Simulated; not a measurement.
# Timings for Al26GeN27: PBE and r²SCAN

The system is a supercell of composition Al26GeN27. A run at the r²SCAN level (54 atoms, 3×3×3 k mesh) needed 94 s, on 1 thread of an AMD EPYC 9R45 (Zen 5).

Starting cell: 54 atoms, edges of 8.354 Å, angles of 60°, 7.63 Å³ per atom. Relaxation of the atoms, computed with an electronic-structure code. Further output: populations, fields on a grid and field gradients. Settings: plane waves to 420 eV with PAW; a 3×3×3 k mesh; spin-polarised. PBE took 2.1 min on 1 thread of an AMD EPYC 9R45 (Zen 5). Result: no gap, net moment 0.10 μB.

Cell: 54 atoms, edges of 8.354 Å, angles of 60°, 7.63 Å³ per atom. Its atoms' positions may differ from those above. Single point with forces, stress, populations and field gradients, computed with an electronic-structure code. Settings: plane waves to 500 eV with PAW; a 3×3×3 k mesh; spin-polarised. r²SCAN took 94 s on 1 thread of an AMD EPYC 9R45 (Zen 5). Result: gap 0.23 eV, pressure 28.7 GPa, largest force 0.067 eV/Å, net moment 1.00 μB.

The r²SCAN run was launched with `dft run input.yaml --threads 1 --pin off --max-ram 3072MiB --backend cpu --events-out ev --progress --plain --runs-dir out`.

Each time is the wall time of a single run on a host shared with other jobs, which makes it rough. The program was a development build of December 2026, and later builds may differ in speed. With spin, its times can include a search for a lower state. Gaps lie between the cell's highest filled and lowest empty level on the k mesh. Some runs may not have reached the lowest state. The results hold for the settings shown, and need not be converged.
